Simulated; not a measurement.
The cost of calculations on C6H6O2

C6H6O2 (SMILES C=C=CC=COC=O) has 14 atoms, and is taken here as neutral and with spin multiplicity 1. A run at the r²SCAN-D4/def2-SVP level (142 basis functions) needed 1.3 s, on 4 threads of an Arm Neoverse V2. Every run below took under ten seconds.

Neighbour distances: C–O 1.20 to 1.38 Å, C–C 1.29 to 1.45 Å, C–H 1.08 to 1.10 Å. Single points, run with an electronic-structure code. Hardware for each run: 4 threads of an Arm Neoverse V2.

Method     Basis                     Energy (hartree)  Wall time  Notes
r²SCAN-D4  def2-SVP (142 functions)  −382.11355        1.3 s      no search from other starts
HF         STO-3G (46 functions)     −375.44482        0.14 s

No cost ratio is given, since the runs differ in settings.

The r²SCAN-D4/def2-SVP run was launched with:
    dft run input.yaml --threads 4 --pin off --max-ram 8700MiB --events-out events.jsonl --progress --plain --runs-dir runs

Times are wall-clock times, each measured once on a host shared with other jobs, which makes it rough. The times of the program are those of a development build of December 2026. Unless noted, its times include a search for a lower state from other starts. Results belong to these settings; their convergence is not shown here.
